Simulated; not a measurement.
# Ti27N27H2S: results and run times by method

The system is a slab of composition Ti27N27H2S. A run at the r²SCAN+rVV10 level (57 atoms, 3×3×1 k mesh) needed 23 s, on one NVIDIA H100 GPU and 4 threads of an AMD EPYC 7R13 (Zen 3). Every run below took under a minute.

Cell: 57 atoms, edges of 8.994, 8.994 and 19.740 Å, angles of 90°. Single points with forces, run with an electronic-structure code. Settings: a 3×3×1 k mesh; no spin polarisation. Each one ran with one NVIDIA H100 GPU and 4 threads of an AMD EPYC 7R13 (Zen 3).
- LDA (plane waves to 420 eV with PAW): 5.3 s; no gap, largest force 2.653 eV/Å
- RPBE (plane waves to 420 eV with PAW): 9.3 s; no gap, largest force 2.132 eV/Å
- r²SCAN+rVV10 (plane waves to 500 eV with PAW): 23 s; no gap, largest force 2.321 eV/Å

No ratio to LDA is drawn for r²SCAN+rVV10, since the runs differ in settings. The forces show that the atoms are well away from equilibrium.

Times are wall-clock times, each measured once on a shared host, where other jobs can slow it. Other jobs may have used the GPU too. The program was a development build of December 2026, and later builds may differ in speed. The results hold for the settings shown, and need not be converged.
